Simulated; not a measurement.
# Li16H15F: results and run times by method

The system is a periodic cell of composition Li16H15F. A run at the HSE06 level (64 atoms, 1×1×1 k mesh) finished in 25 s, on 7 threads of an Arm Neoverse V2. Every run below took under a minute.

Cell: 64 atoms, space group Cmmm, edges of 7.963 Å, angles of 90°, 7.89 Å³ per atom. Single point with forces, populations and analysis of states, run with an electronic-structure code. Settings: plane waves to 420 eV with PAW; a 1×1×1 k mesh; no spin polarisation. HSE06 took 25 s on 7 threads of an Arm Neoverse V2. Result: gap 4.28 eV, largest force 0.066 eV/Å.

Starting cell: 64 atoms, edges of 7.963 Å, angles of 90°, 7.89 Å³ per atom. Relaxation of the atoms and part of the cell, run with an electronic-structure code. Further output: populations. Settings: plane waves to 420 eV with PAW; a 1×1×1 shifted k mesh; no spin polarisation; symmetry off. PBEsol took 10 s on 7 threads of an Arm Neoverse V2. Result: relaxed volume 7.89 Å³/atom, gap 4.62 eV.

The HSE06 run was launched with `dft run in.yaml --threads 7 --pin off --max-ram 13300MiB --runs-dir r --events-out ev --progress --plain`.

Each time is the wall time of a single run on a shared host, where other jobs can slow it. The times of the program are those of a development build of December 2026. Gaps are read on the k mesh, which can miss the band edges. The 1×1×1 mesh is coarse, and a denser one would cost more. Results belong to these settings; their convergence is not shown here.
